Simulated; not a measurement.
How long does B3LYP take for AlSiH5O2ClF?

AlSiH5O2ClF has 11 atoms, and is taken here as neutral and with spin multiplicity 1. A geometry optimisation at the B3LYP/def2-SVP level (121 basis functions) took 46 s, on 4 threads of an Intel Xeon Platinum 8259CL (Cascade Lake). Every run below took under a minute.

Neighbour distances at the start include: Al–Cl 2.09 Å, Al–F 1.68 Å, Si–O 1.66 Å, Al–O 1.68 Å. No bond of normal length joins AlSiH3OClF and H2O, which come within 2.12 Å. Geometry optimisation, run with an electronic-structure code. Settings: def2-SVP (121 functions). B3LYP took 46 s on 4 threads of an Intel Xeon Platinum 8259CL (Cascade Lake). Result: energy −1245.24617 hartree, dipole 4.63 D.

Neighbour distances at the start include: Al–Cl 2.19 Å, Al–F 1.63 Å, Si–O 1.64 Å, Al–O 1.66 Å. No bond of normal length joins AlSiH3OClF and H2O, which come within 2.58 Å. Geometry optimisation, run with an electronic-structure code. Settings: 6-31G* (112 functions). HF took 43 s on 2 threads of an Arm Neoverse V1. Result: energy −1242.66627 hartree, dipole 5.62 D.

The B3LYP/def2-SVP run was launched with:
    dft run input.yaml --threads 4 --pin off --max-ram 5120MiB --backend cpu --events-out ev --progress --plain --runs-dir out

Each time is the wall time of a single run on a shared host, where other jobs can slow it. The program was a development build of December 2026, and later builds may differ in speed. Unless noted, its times include a search for a lower state from other starts. The results hold for the settings shown, and need not be converged.
